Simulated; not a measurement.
# What HF and r²SCAN cost for C2H4AlO

C2H4AlO (SMILES [CH]=[CH][AlH][OH]) has 8 atoms, and is taken here as neutral and with spin multiplicity 2. A run at the r²SCAN-D4/def2-SVP level (80 basis functions) finished in 3.9 s, on 2 threads of an Intel Xeon at 2.5 GHz (Skylake/Cascade Lake). Every run below took under ten seconds.

Neighbour distances include: Al–O 1.64 Å, Al–C 2.05 Å, C–C 1.28 Å, Al–H 1.54 Å. Single points, computed with an electronic-structure code. Settings: unrestricted. Hardware for each run: 2 threads of an Intel Xeon at 2.5 GHz (Skylake/Cascade Lake).
- r²SCAN-D4 (def2-SVP, 80 functions; no search from other starts): 3.9 s; energy −395.90471 hartree
- HF (STO-3G, 28 functions): 0.55 s; energy −389.88698 hartree

No cost ratio is given, since the runs differ in settings. ⟨S²⟩ of the unrestricted determinant reaches 1.06, against 0.75 for a pure spin state.

The r²SCAN-D4/def2-SVP run was launched with `dft run input.yaml --threads 2 --pin off --max-ram 4350MiB --events-out events.jsonl --progress --plain --runs-dir runs`.

Times are wall-clock times, each measured once on a host shared with other jobs, which makes it rough. The program was a development build of December 2026, and later builds may differ in speed. Unless noted, its times include a search for a lower state from other starts. Results belong to these settings; their convergence is not shown here.
